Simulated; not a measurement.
# The cost of calculations on SrSi47O95

The system is a supercell of composition SrSi47O95. A run at the HSE06 level (143 atoms, 1×1×1 k mesh) took 6.5 min, on 8 threads of an AMD EPYC 7R43 (Zen 3), building on an earlier run. Every run below took under ten minutes.

Cell: 143 atoms, edges of 11.362, 14.372 and 14.189 Å, angles of 90°, 90° and 108.4°, 15.37 Å³ per atom. Single points with forces, computed with an electronic-structure code. Settings: a 1×1×1 k mesh; no spin polarisation. Each one ran with 8 threads of an AMD EPYC 7R43 (Zen 3).

| Method | Basis | Gap (eV) | Largest force (eV/Å) | Wall time | Notes |
| --- | --- | --- | --- | --- | --- |
| PBE | PAW (an earlier set), 420 eV | 3.73 | 0.018 | 14 s | started from an earlier run |
| r²SCAN | PAW (an earlier set), 500 eV | 4.30 | 0.627 | 40 s |  |
| HSE06 | PAW (an earlier set), 420 eV | 5.39 | 0.778 | 6.5 min | started from an earlier run; also populations and analysis of states |

No ratio to PBE is drawn for r²SCAN or HSE06, since the runs differ in settings. The gap is 1.66 eV wider with HSE06 than with PBE.

The HSE06 run was launched with `dft run input.yaml --threads 8 --pin off --max-ram 19783MiB --backend cpu --events-out ev --progress --plain --runs-dir out`.

Times are wall-clock times, each measured once on a host shared with other jobs, which makes it rough. The times of the program are those of a development build of December 2026. Gaps lie between the cell's highest filled and lowest empty level on the k mesh. Results belong to these settings; their convergence is not shown here.
